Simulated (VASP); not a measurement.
# How long does r²SCAN take for NiNCl?

The system is a crystal of composition NiNCl. A run at the r²SCAN+SOC level (6 atoms, 5×6×3 k mesh) needed 8.4 min in VASP, with 4 MPI ranks on an Intel Xeon 6975P-C (Granite Rapids). Every run below took under ten minutes.

Cell: 6 atoms, space group Pmmn, edges of 3.561, 6.391 and 2.922 Å, angles of 90°, 11.09 Å³ per atom. Single point with forces, stress and populations, run with VASP 6.6.1. Settings: plane waves to 700 eV with PAW (Cl, N, Ni_sv_GW); a 5×3×5 k mesh; noncollinear spin. LDA+SOC took 7.5 min with 1 MPI rank on an AMD EPYC (Zen 5). Result: pressure 20.4 GPa, largest force 0.088 eV/Å.

Another cell: 6 atoms, space group Pmmn, edges of 3.809, 3.152 and 7.550 Å, angles of 90°, 15.11 Å³ per atom. Single point with forces, stress, populations and fields on a grid, run with VASP 6.6.1. Settings: plane waves to 660 eV with PAW (Cl, N, Ni); a 5×6×3 k mesh; noncollinear spin. r²SCAN+SOC took 8.4 min with 4 MPI ranks on an Intel Xeon 6975P-C (Granite Rapids). Result: pressure −6.7 GPa, largest force 1.131 eV/Å.

The forces show that the atoms are well away from equilibrium. The time of r²SCAN+SOC includes a first step with PBE, which took 2.2 min.

Each step of the r²SCAN+SOC run was launched with `mpirun -np 4 vasp_ncl > vasp.out`.

Times are wall-clock times, each measured once on a shared host, where other jobs can slow it. Some runs may not have reached the lowest state. Results belong to these settings; their convergence is not shown here.
